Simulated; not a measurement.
# The cost of calculations on InHO2

InHO2 has 4 atoms, and is taken here with a charge of −1 and with spin multiplicity 2. A run at the CCSD(T)/def2-TZVPD level (145 basis functions) took 2.9 min, on 2 threads of an Arm Neoverse V2, building on an earlier run.

Neighbour distances: In–O 2.11 to 2.49 Å, O–O 1.46 Å, O–H 0.96 Å. Single points, computed with an electronic-structure code. Settings: def2-TZVPD (145 functions); unrestricted; core potential. Each run used 2 threads of an Arm Neoverse V2.

| Method | Energy (hartree) | Correlation energy (hartree) | Wall time | Notes |
| --- | --- | --- | --- | --- |
| PBE-D4 | −341.05712 | – | 6.5 s | no search from other starts; started from an earlier run |
| r²SCAN-D4 | −341.19521 | – | 16 s | no search from other starts; started from an earlier run |
| PBE0-D4 | −341.03581 | – | 18 s |  |
| CCSD(T) | −340.28956 | −0.78921 | 2.9 min | 6 frozen orbitals; no search from other starts; started from an earlier run |

No ratio to PBE-D4 is drawn for r²SCAN-D4, PBE0-D4 or CCSD(T), because of different settings or a start from an earlier run. The highest filled level lies above zero in at least one run, where the extra charge is then held only by the finite basis.

The CCSD(T) run was launched with `dft run in.yaml --threads 2 --pin off --events-out ev --progress --plain --max-ram 4352MiB`.

Times are wall-clock times, each measured once on a host shared with other jobs, which makes it rough. The program was a development build of December 2026, and later builds may differ in speed. Unless noted, its times include a search for a lower state from other starts. Results belong to these settings; their convergence is not shown here.
